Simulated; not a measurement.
# Timings for AlSiNH3Cl: HF and r²SCAN

AlSiNH3Cl (SMILES Cl[Si]1=[NH+][AlH2-]1) has 7 atoms, and is taken here as neutral and with spin multiplicity 1. A run at the r²SCAN-D4/def2-SVP level (83 basis functions) needed 0.74 s, on 2 threads of an Intel Xeon 6975P-C (Granite Rapids). Every run below took under ten seconds.

Neighbour distances include: Si–Cl 2.05 Å, Al–Si 2.49 Å, Si–N 1.71 Å, Al–N 1.85 Å. Single points, computed with an electronic-structure code. Hardware for each run: 2 threads of an Intel Xeon 6975P-C (Granite Rapids).

| Method | Basis | Energy (hartree) | HOMO–LUMO gap (eV) | Wall time | Notes |
| --- | --- | --- | --- | --- | --- |
| r²SCAN-D4 | def2-SVP (83 functions) | −1048.25854 | 4.19 | 0.74 s | no search from other starts |
| HF | STO-3G (35 functions) | −1034.73058 | – | 0.10 s |  |

No ratio is drawn from the two times, since the runs differ in settings.

The r²SCAN-D4/def2-SVP run was launched with `dft run input.yaml --threads 2 --pin off --max-ram 4350MiB --events-out events.jsonl --progress --plain --runs-dir runs`.

Times are wall-clock times, each measured once on a shared host, where other jobs can slow it. The program was a development build of December 2026, and later builds may differ in speed. Unless noted, its times include a search for a lower state from other starts. The results hold for the settings shown, and need not be converged.
